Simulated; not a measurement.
The cost of calculations on AuB6

AuB6 has 7 atoms, and is taken here with a charge of −1 and with spin multiplicity 1. A run at the CCSD(T)/def2-SVPD level (155 basis functions) needed 38 s, on 4 threads of an AMD EPYC 7R43 (Zen 3), building on an earlier run. Every run below took under a minute.

Neighbour distances: Au–B 2.07 Å, B–B 1.59 to 1.77 Å. Single points, computed with an electronic-structure code. Settings: no search from other starts; core potential; started from an earlier run. Each run used 4 threads of an AMD EPYC 7R43 (Zen 3).

Method     Basis                       Energy (hartree)  Correlation energy (hartree)  HOMO–LUMO gap (eV)  Wall time  Notes
PBE-D4     def2-TZVPD (265 functions)  −284.55645        –                             1.81                4.4 s      also forces
r²SCAN-D4  def2-TZVPD (265 functions)  −284.69307        –                             2.16                7.0 s
B3LYP-D4   def2-TZVPD (265 functions)  −284.78792        –                             3.20                4.5 s
PBE0-D4    def2-TZVPD (265 functions)  −284.51438        –                             3.57                5.5 s
ωB97M-V    def2-TZVPD (265 functions)  −284.55520        –                             6.71                14 s
MP2        def2-TZVPD (265 functions)  −283.77055        −1.11515                      –                   4.9 s      6 frozen orbitals
CCSD(T)    def2-SVPD (155 functions)   −283.48312        −0.98266                      –                   38 s       6 frozen orbitals

No ratio to PBE-D4/def2-TZVPD is drawn for the higher levels, since the runs differ in settings.

The CCSD(T)/def2-SVPD run was launched with:
    dft run in.yaml --threads 4 --pin off --events-out ev --progress --plain --max-ram 4787MiB

Each time is the wall time of a single run on a shared host, where other jobs can slow it. The times of the program are those of a development build of December 2026. Results belong to these settings; their convergence is not shown here.
